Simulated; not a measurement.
# Mn2Pt at 2 levels of theory: results, times and hardware

The system is a crystal of composition Mn2Pt. A run at the r²SCAN level (3 atoms, 6×6×6 k mesh) took 24 s, on 1 thread of an Arm Neoverse V1. Every run below took under a minute.

Cell: 6 atoms, space group Fm-3m, edges of 7.247, 4.184 and 4.184 Å, angles of 90°, 54.7° and 90°, 17.26 Å³ per atom. Single point with forces, stress and fields on a grid, computed with an electronic-structure code. Settings: plane waves to 420 eV with PAW; a 5×5×5 k mesh; spin-polarised. PBEsol took 9.3 s on 1 thread of an Intel Xeon 6975P-C (Granite Rapids). Result: no gap, pressure −1.8 GPa.

Another cell: 3 atoms, space group Fm-3m, edges of 4.582 Å, angles of 60°, 22.68 Å³ per atom. Single point with forces, stress and populations, computed with an electronic-structure code. Settings: plane waves to 500 eV with PAW; a 6×6×6 k mesh; spin-polarised. r²SCAN took 24 s on 1 thread of an Arm Neoverse V1. Result: no gap, pressure −12.4 GPa, net moment 9.38 μB.

The r²SCAN run was launched with `dft run input.yaml --threads 1 --pin off --max-ram 2560MiB --backend cpu --events-out ev --progress --plain --runs-dir out`.

Times are wall-clock times, each measured once on a shared host, where other jobs can slow it. The program was a development build of December 2026, and later builds may differ in speed. With spin, its times can include a search for a lower state. Some runs may not have reached the lowest state. The results hold for the settings shown, and need not be converged.
